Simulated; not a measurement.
# C2H8BSb at 12 levels of theory: results, times and hardware

C2H8BSb (SMILES BC[CH2][SbH2]) has 12 atoms, and is taken here as neutral and with spin multiplicity 1. A run at the CCSD(T)/def2-TZVPP level (255 basis functions) needed 4.0 min, on 4 threads of an Arm Neoverse V1.

Neighbour distances include: C–Sb 2.18 Å, C–C 1.54 Å, B–C 1.55 Å, Sb–H 1.71 Å. Single points, computed with an electronic-structure code. Settings: core potential. Each run used 4 threads of an Arm Neoverse V1.

| Method | Basis | Energy (hartree) | Correlation energy (hartree) | HOMO–LUMO gap (eV) | Dipole (D) | Wall time | Notes |
| --- | --- | --- | --- | --- | --- | --- | --- |
| LDA | def2-TZVPP (255 functions) | −344.67151 | – | 3.53 | – | 1.4 s |  |
| revPBE-D4 | def2-TZVPP (255 functions) | −346.15847 | – | 3.71 | – | 2.2 s |  |
| B97M-V | def2-TZVPP (255 functions) | −346.13256 | – | 4.11 | – | 11 s |  |
| r²SCAN-D4 | def2-TZVPP (255 functions) | −346.14202 | – | 4.18 | 0.65 | 5.5 s | also forces |
| HF | def2-mTZVPP (133 functions) | −344.31323 | – | – | 0.14 | 1.4 s | also forces |
| HSE06-D4 | def2-TZVPP (255 functions) | −345.98086 | – | 4.76 | – | 3.3 s |  |
| LC-ωPBE | def2-TZVPP (255 functions) | −346.07915 | – | 10.11 | – | 2.9 s |  |
| PBE0-D4 | def2-TZVPP (255 functions) | −345.99073 | – | 5.52 | – | 3.0 s |  |
| PBE-QIDH | def2-TZVPP (255 functions) | −345.76975 | – | – | – | 6.5 s | 7 frozen orbitals |
| MP2 | def2-QZVPP (493 functions) | −345.41877 | −1.08420 | – | – | 25 s | 7 frozen orbitals |
| RPA@PBE | def2-TZVPP (255 functions) | −345.60219 | −1.32271 | – | – | 7.0 s | 7 frozen orbitals |
| CCSD(T) | def2-TZVPP (255 functions) | −345.21238 | −0.88489 | – | – | 4.0 min | 7 frozen orbitals |

With matching settings and hardware, PBE-QIDH/def2-TZVPP took about 4.7 times as long as LDA/def2-TZVPP, RPA@PBE/def2-TZVPP about 5.0 times and CCSD(T)/def2-TZVPP about 170 times. No ratio to LDA/def2-TZVPP is drawn for r²SCAN-D4/def2-TZVPP or MP2/def2-QZVPP, since the runs differ in settings.

The CCSD(T)/def2-TZVPP run was launched with `dft run in.yaml --threads 4 --pin off --events-out ev --progress --plain --max-ram 10444MiB`.

Times are wall-clock times, each measured once on a shared host, where other jobs can slow it. The program was a development build of December 2026, and later builds may differ in speed. Unless noted, its times include a search for a lower state from other starts. Results belong to these settings; their convergence is not shown here.
